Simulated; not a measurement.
# MoGe12 at 7 levels of theory: results, times and hardware

MoGe12 has 13 atoms, and is taken here as neutral and with spin multiplicity 1. A run at the RPA@PBE/def2-SVP level (415 basis functions) finished in 10 s, on one NVIDIA H100 GPU and 2 threads of an AMD EPYC 7R13 (Zen 3), building on an earlier run. Every run below took under five minutes.

Neighbour distances: Mo–Ge 2.51 to 3.12 Å, Ge–Ge 2.48 to 2.89 Å. Single points, computed with an electronic-structure code. Settings: no search from other starts.

| Method | Basis | Energy (hartree) | Correlation energy (hartree) | HOMO–LUMO gap (eV) | Dipole (D) | Wall time | Hardware | Notes |
| --- | --- | --- | --- | --- | --- | --- | --- | --- |
| LDA | def2-TZVP (616 functions) | −24954.88377 | – | 1.03 | – | 3.6 s | 1 × NVIDIA H100 + 2 threads, AMD EPYC 7R13 (Zen 3) | density fitting; core potential; started from an earlier run |
| PBE-D4 | def2-TZVP (616 functions) | −24989.07030 | – | 1.04 | 0.04 | 5.5 s | 1 × NVIDIA H100 + 2 threads, AMD EPYC 7R13 (Zen 3) | density fitting; core potential; started from an earlier run; also forces |
| r²SCAN-D4 | def2-TZVP (616 functions) | −24992.62784 | – | 1.14 | – | 4.7 s | 1 × NVIDIA H100 + 2 threads, AMD EPYC 7R13 (Zen 3) | density fitting; core potential; started from an earlier run |
| HF | STO-3G (243 functions) | −28557.09611 | – | 5.64 | – | 78 s | 2 threads, AMD EPYC 7R13 (Zen 3) |  |
| PBE0-D4 | def2-TZVP (616 functions) | −24989.57910 | – | 2.13 | – | 11 s | 1 × NVIDIA H100 + 2 threads, AMD EPYC 7R13 (Zen 3) | density fitting; core potential; started from an earlier run |
| MP2 | def2-SVP (415 functions) | −24972.26180 | −3.44402 | – | – | 11 s | 1 × NVIDIA H100 + 2 threads, AMD EPYC 7R13 (Zen 3) | 108 frozen orbitals; core potential; started from an earlier run |
| RPA@PBE | def2-SVP (415 functions) | −24972.93813 | −4.34444 | – | – | 10 s | 1 × NVIDIA H100 + 2 threads, AMD EPYC 7R13 (Zen 3) | 108 frozen orbitals; core potential; started from an earlier run |

No ratio to PBE-D4/def2-TZVP is drawn for the higher levels, since the runs differ in settings.

The RPA@PBE/def2-SVP run was launched with `dft run in.yaml --threads 2 --pin off --events-out ev --progress --plain --max-ram 22528MiB --backend cuda --devices 0, --max-vram 18GiB`.

Times are wall-clock times, each measured once on a shared host, where other jobs can slow it. Other jobs may have used the GPU too. The program was a development build of December 2026, and later builds may differ in speed. Results belong to these settings; their convergence is not shown here.
